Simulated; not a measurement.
# How long does r²SCAN take for ScTlS2?

The system is a crystal of composition ScTlS2. A run at the r²SCAN level (8 atoms, 6×6×6 k mesh) needed 19 s, on 2 threads of an Arm Neoverse V2.

Cell: 8 atoms, space group I4_1/amd, edges of 7.049 Å, angles of 132.1°, 132.1° and 70°, 23.62 Å³ per atom. Single points with forces, stress and bands on a path, computed with an electronic-structure code. Settings: a 6×6×6 k mesh; no spin polarisation. Each one ran with 2 threads of an Arm Neoverse V2.
- PBE (plane waves to 420 eV with PAW): 7.2 s; gap 0.13 eV, pressure 0.7 GPa, largest force 0.013 eV/Å
- r²SCAN (plane waves to 500 eV with PAW): 19 s; gap 0.23 eV, pressure 0.0 GPa, largest force 0.002 eV/Å

No cost ratio is given, since the runs differ in settings.

The r²SCAN run was launched with `dft run input.yaml --threads 2 --pin off --max-ram 3686MiB --backend cpu --events-out ev --progress --plain --runs-dir out`.

Each time is the wall time of a single run on a shared host, where other jobs can slow it. The times of the program are those of a development build of December 2026. Gaps are read on the k mesh, which can miss the band edges. Results belong to these settings; their convergence is not shown here.
